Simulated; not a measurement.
The cost of calculations on MgZr

The system is a crystal of composition MgZr. A run at the HSE06 level (2 atoms, 8×8×6 k mesh) finished in 6.5 min, on 2 threads of an Intel Xeon 6975P-C (Granite Rapids).

Cell: 2 atoms, space group P4/mmm, edges of 3.109, 3.109 and 4.584 Å, angles of 90°, 22.15 Å³ per atom. Single points with forces, stress, DOS, populations and fields on a grid, run with an electronic-structure code. Settings: no spin polarisation.

Method  Basis        k mesh    Gap (eV)  Pressure (GPa)  Wall time  Hardware                                        Notes
PBE     PAW, 420 eV  14×14×10  none      0.0             30 s       1 thread, Arm Neoverse V2                       also bands on a path and Bader charges
r²SCAN  PAW, 500 eV  14×14×10  none      0.0             52 s       1 thread, Arm Neoverse V2                       also bands on a path and Bader charges
HSE06   PAW, 420 eV  8×8×6     none      0.0             6.5 min    2 threads, Intel Xeon 6975P-C (Granite Rapids)  also bands on a path
PBE0    PAW, 420 eV  8×8×6     none      −0.1            67 s       2 threads, Intel Xeon 6975P-C (Granite Rapids)

No ratio to PBE is drawn for r²SCAN, HSE06 or PBE0, since the runs differ in hardware or settings.

The HSE06 run was launched with:
    dft run input.yaml --threads 2 --pin off --max-ram 5120MiB --backend cpu --events-out ev --progress --plain --runs-dir out

Times are wall-clock times, each measured once on a host shared with other jobs, which makes it rough. The program was a development build of December 2026, and later builds may differ in speed. The results hold for the settings shown, and need not be converged.
